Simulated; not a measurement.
What HF and r²SCAN cost for C2H2LiNaSi

C2H2LiNaSi has 7 atoms, and is taken here as neutral and with spin multiplicity 1. A run at the r²SCAN-D4/def2-SVP level (80 basis functions) took 1.5 s, on 2 threads of an Arm Neoverse V2.

Neighbour distances include: Na–Si 2.78 Å, Si–C 1.89 Å, Li–Si 2.41 Å, C–C 1.21 Å. Single points, run with an electronic-structure code. Hardware for each run: 2 threads of an Arm Neoverse V2.

Method     Basis                    Energy (hartree)  Wall time  Notes
r²SCAN-D4  def2-SVP (80 functions)  −536.31986        1.5 s      no search from other starts
HF         STO-3G (35 functions)    −528.63859        0.12 s

No cost ratio is given, since the runs differ in settings.

The r²SCAN-D4/def2-SVP run was launched with:
    dft run input.yaml --threads 2 --pin off --max-ram 4350MiB --events-out events.jsonl --progress --plain --runs-dir runs

Times are wall-clock times, each measured once on a host shared with other jobs, which makes it rough. The program was a development build of December 2026, and later builds may differ in speed. Unless noted, its times include a search for a lower state from other starts. Results belong to these settings; their convergence is not shown here.
